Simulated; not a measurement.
# Timings for GaNH: PBE, full CI and more

GaNH has 3 atoms, and is taken here with a charge of +1 and with spin multiplicity 3, which need not be its ground state. A run at the full CI/STO-3G level (24 basis functions) finished in 3.2 s, on 1 thread of an Arm Neoverse V2. Every run below took under a minute.

Neighbour distances: Ga–N 1.99 Å, Ga–H 1.62 Å. Single points, run with an electronic-structure code. Hardware for each run: 1 thread of an Arm Neoverse V2.

| Method | Basis | Energy (hartree) | Correlation energy (hartree) | Wall time | Notes |
| --- | --- | --- | --- | --- | --- |
| PBE | cc-pVDZ (46 functions) | −1979.34824 | – | 1.3 s | unrestricted |
| B97M-V | cc-pVDZ (46 functions) | −1979.32553 | – | 4.6 s | unrestricted |
| r²SCAN | cc-pVDZ (46 functions) | −1979.66234 | – | 2.9 s | unrestricted |
| HF | cc-pVDZ (46 functions) | −1977.87561 | – | 1.8 s | unrestricted |
| B3LYP | cc-pVDZ (46 functions) | −1979.75487 | – | 1.9 s | unrestricted |
| PBE0 | cc-pVDZ (46 functions) | −1979.38722 | – | 2.0 s | unrestricted |
| ωB97M-V | cc-pVDZ (46 functions) | −1979.57966 | – | 8.5 s | unrestricted |
| B2PLYP | cc-pVDZ (46 functions) | −1979.23804 | – | 2.1 s | 15 frozen orbitals; unrestricted |
| MP2 | def2-mTZVP (58 functions) | −1978.04215 | −0.15692 | 3.4 s | 15 frozen orbitals; restricted open-shell |
| RPA@PBE | cc-pVDZ (46 functions) | −1978.11978 | −0.29988 | 2.1 s | 15 frozen orbitals; unrestricted |
| SC-NEVPT2(4,6) | 6-31G* (52 functions) | −1977.74901 | – | 9.0 s | frozen core; restricted open-shell; also forces |
| CCSD(T) | cc-pVDZ (46 functions) | −1978.03613 | −0.16052 | 9.5 s | 15 frozen orbitals; unrestricted |
| CCSDT(Q) | cc-pVDZ (46 functions) | −1978.03976 | −0.19744 | 18 s | 15 frozen orbitals; restricted open-shell |
| full CI | STO-3G (24 functions) | −1955.00333 | – | 3.2 s | 15 frozen orbitals; restricted open-shell |

No ratio to PBE/cc-pVDZ is drawn for the higher levels, because of different settings or searches for a lower state. ⟨S²⟩ of the unrestricted determinant reaches 2.73, against 2.00 for a pure spin state. The T1 diagnostic reaches 0.085, so coupled cluster is less dependable here than usual.

The full CI/STO-3G run was launched with `dft run in.yaml --threads 1 --pin off --events-out ev --progress --plain --max-ram 2393MiB`.

Each time is the wall time of a single run on a host shared with other jobs, which makes it rough. The program was a development build of December 2026, and later builds may differ in speed. Unless noted, its times include a search for a lower state from other starts. Results belong to these settings; their convergence is not shown here.
